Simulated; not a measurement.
# Timings for C4H6F3NSi: r²SCAN, CCSD(T) and more

C4H6F3NSi (SMILES FC(F)(F)C=CC=N[SiH3]) has 15 atoms, and is taken here as neutral and with spin multiplicity 1. A run at the CCSD(T)/def2-SVP level (160 basis functions) took 72 s, on 4 threads of an Arm Neoverse V1. Every run below took under five minutes.

Neighbour distances include: Si–N 1.77 Å, C–F 1.35 to 1.36 Å, C–N 1.29 Å, C–C 1.35 to 1.51 Å. Single points, run with an electronic-structure code. Each one ran with 4 threads of an Arm Neoverse V1.
- MP2 (def2-TZVPP, 374 functions; 13 frozen orbitals): 14 s; energy −798.56504 hartree, correlation energy −1.69481 hartree
- CCSD(T) (def2-SVP, 160 functions; 13 frozen orbitals): 72 s; energy −797.58538 hartree, correlation energy −1.43049 hartree

No ratio is drawn from the two times, since the runs differ in settings.

Another geometry was used too. Neighbour distances include: Si–N 1.72 Å, C–F 1.34 to 1.35 Å, C–N 1.25 Å, C–C 1.33 to 1.50 Å. Single point, run with an electronic-structure code. Settings: def2-SVP (160 functions); no search from other starts. r²SCAN-D4 took 2.4 s on 4 threads of an Arm Neoverse V1. Result: energy −799.02684 hartree.

The CCSD(T)/def2-SVP run was launched with `dft run input.yaml --threads 4 --pin off --max-ram 7830MiB --events-out events.jsonl --progress --plain --runs-dir runs`.

Each time is the wall time of a single run on a shared host, where other jobs can slow it. The program was a development build of December 2026, and later builds may differ in speed. Unless noted, its times include a search for a lower state from other starts. Results belong to these settings; their convergence is not shown here.
